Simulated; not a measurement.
# Si127N: results and run times by method

The system is a supercell of composition Si127N with a charge of +1 per cell. A run at the HSE06 level (128 atoms, 1×1×1 shifted k mesh) finished in 31 s, on one NVIDIA H100 GPU and 4 threads of an AMD EPYC 7R13 (Zen 3), building on an earlier run. Every run below took under a minute.

Cell: 128 atoms, edges of 15.471 Å, angles of 60°, 20.46 Å³ per atom. Single points with forces, computed with an electronic-structure code. Settings: no spin polarisation. Each one ran with one NVIDIA H100 GPU and 4 threads of an AMD EPYC 7R13 (Zen 3).

| Method | Basis | k mesh | Gap (eV) | Largest force (eV/Å) | Wall time | Notes |
| --- | --- | --- | --- | --- | --- | --- |
| PBE | PAW (an earlier set), 420 eV | 2×2×2 shifted | 0.20 | 0.080 | 18 s | started from an earlier run; also populations and analysis of states |
| r²SCAN | PAW (an earlier set), 500 eV | 2×2×2 shifted | 0.35 | 0.083 | 6.7 s |  |
| HSE06 | PAW (an earlier set), 420 eV | 1×1×1 shifted | 0.81 | 0.131 | 31 s | started from an earlier run; also populations and analysis of states |

No ratio to PBE is drawn for r²SCAN or HSE06, since the runs differ in settings.

Each time is the wall time of a single run on a host shared with other jobs, which makes it rough. Other jobs may have used the GPU too. The times of the program are those of a development build of December 2026. Gaps lie between the cell's highest filled and lowest empty level on the k mesh. Results belong to these settings; their convergence is not shown here.
